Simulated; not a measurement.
CH4AlClIn at 2 levels of theory: results, times and hardware

CH4AlClIn has 8 atoms, and is taken here with a charge of +1 and with spin multiplicity 3, which need not be its ground state. A run at the PBE0/def2-TZVPD level (218 basis functions) took 65 s, on 1 thread of an Intel Xeon 6975P-C (Granite Rapids). Every run below took under five minutes.

Neighbour distances include: In–Cl 2.85 Å, Al–Cl 2.22 Å, Al–C 1.92 Å, Al–H 1.57 Å. Single point, computed with an electronic-structure code. Settings: def2-TZVPD (218 functions); unrestricted; core potential. PBE0 took 65 s on 1 thread of an Intel Xeon 6975P-C (Granite Rapids). Result: energy −932.70584 hartree.

Another geometry was used too. Neighbour distances include: In–Cl 2.64 Å, Al–Cl 2.11 Å, Al–C 1.96 Å, Al–H 1.53 Å. Single point, run with an electronic-structure code. Settings: def2-SVP (96 functions); unrestricted; no search from other starts; core potential. r²SCAN-D4 took 4.8 s on 1 thread of an Intel Xeon 6975P-C (Granite Rapids). Result: energy −932.71122 hartree.

The PBE0/def2-TZVPD run was launched with:
    dft run input.yaml --threads 1 --pin off --max-ram 2610MiB --events-out events.jsonl --progress --plain --runs-dir runs

Times are wall-clock times, each measured once on a host shared with other jobs, which makes it rough. The program was a development build of December 2026, and later builds may differ in speed. Unless noted, its times include a search for a lower state from other starts. Results belong to these settings; their convergence is not shown here.
